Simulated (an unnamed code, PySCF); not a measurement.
# What CCSD(T) cost for C3H11GaS

C3H11GaS (SMILES [CH3][Ga-]([CH3])([CH3])[SH2+]) has 16 atoms, and is taken here as neutral and with spin multiplicity 1. A run at the CCSD(T)/def2-SVP level (147 basis functions) needed 19 s in the unnamed code, on 4 threads of an Intel Xeon Platinum 8488C (Sapphire Rapids).

Neighbour distances: Ga–S 2.70 Å, Ga–C 1.99 Å, S–H 1.34 Å, C–H 1.09 Å. Single points, computed with the unnamed code. Each run used 4 threads of an Intel Xeon Platinum 8488C (Sapphire Rapids).

| Method | Basis | Energy (hartree) | Correlation energy (hartree) | HOMO–LUMO gap (eV) | Dipole (D) | Wall time | Notes |
| --- | --- | --- | --- | --- | --- | --- | --- |
| LDA | def2-TZVPP (337 functions) | −2438.47342 | – | 4.64 | – | 2.1 s |  |
| BLYP-D4 | def2-TZVPP (337 functions) | −2444.06246 | – | 4.51 | – | 3.1 s |  |
| B97M-V | def2-TZVPP (337 functions) | −2443.58880 | – | 5.06 | – | 11 s |  |
| r²SCAN-D4 | def2-TZVPP (337 functions) | −2443.94472 | – | 5.11 | 2.50 | 7.0 s | also forces |
| HSE06-D4 | def2-TZVPP (337 functions) | −2443.50364 | – | 6.02 | – | 5.5 s |  |
| PBE0-D4 | def2-TZVPP (337 functions) | −2443.52078 | – | 6.81 | – | 5.5 s |  |
| ωB97X-V | def2-TZVPP (337 functions) | −2443.78704 | – | 11.30 | – | 12 s |  |
| PBE-QIDH | def2-TZVPP (337 functions) | −2443.07710 | – | – | – | 8.5 s | 17 frozen orbitals |
| MP2 | def2-TZVPP (337 functions) | −2441.83264 | −0.98203 | – | – | 7.5 s | 17 frozen orbitals |
| RPA@PBE | def2-TZVPP (337 functions) | −2442.43282 | −1.65204 | – | – | 8.0 s | 17 frozen orbitals |
| CCSD(T) | def2-SVP (147 functions) | −2441.23322 | −0.90104 | – | – | 19 s | 17 frozen orbitals |

With matching settings and hardware, PBE-QIDH/def2-TZVPP took about 4.0 times as long as LDA/def2-TZVPP, MP2/def2-TZVPP about 3.6 times and RPA@PBE/def2-TZVPP about 3.8 times. No ratio to LDA/def2-TZVPP is drawn for r²SCAN-D4/def2-TZVPP or CCSD(T)/def2-SVP, since the runs differ in settings.

Neighbour distances: Ga–S 2.70 Å, Ga–C 1.99 Å, S–H 1.34 Å, C–H 1.09 Å. Single points, computed with PySCF 2.14.0. Settings: density fitting. Each one ran with 8 threads of an Intel Xeon Platinum 8488C (Sapphire Rapids).

| Method | Basis | Energy (hartree) | Correlation energy (hartree) | HOMO–LUMO gap (eV) | Dipole (D) | Notes |
| --- | --- | --- | --- | --- | --- | --- |
| PBE-D4 | def2-TZVPP (337 functions) | −2443.42105 | – | 4.58 | 2.46 |  |
| r²SCAN-D4 | def2-TZVPP (337 functions) | −2443.94481 | – | 5.11 | 2.51 |  |
| PBE0-D4 | def2-TZVPP (337 functions) | −2443.52089 | – | 6.81 | 2.50 |  |
| B2PLYP | def2-TZVPP (337 functions) | −2443.44136 | – | – | – | 17 frozen orbitals |
| MP2 | def2-TZVPP (337 functions) | −2441.83232 | −0.98180 | – | – | 17 frozen orbitals |
| CCSD(T) | def2-SVP (147 functions) | −2441.23369 | −0.90161 | – | – | 17 frozen orbitals |

The CCSD(T)/def2-SVP (unnamed code) run was launched with `dft run in.yaml --threads 4 --pin off --events-out ev --progress --plain --max-ram 11315MiB`.

Times are wall-clock times, each measured once on a host shared with other jobs, which makes it rough. The times of the unnamed code are those of a development build of December 2026. Unless noted, its times include a search for a lower state from other starts. The results hold for the settings shown, and need not be converged.
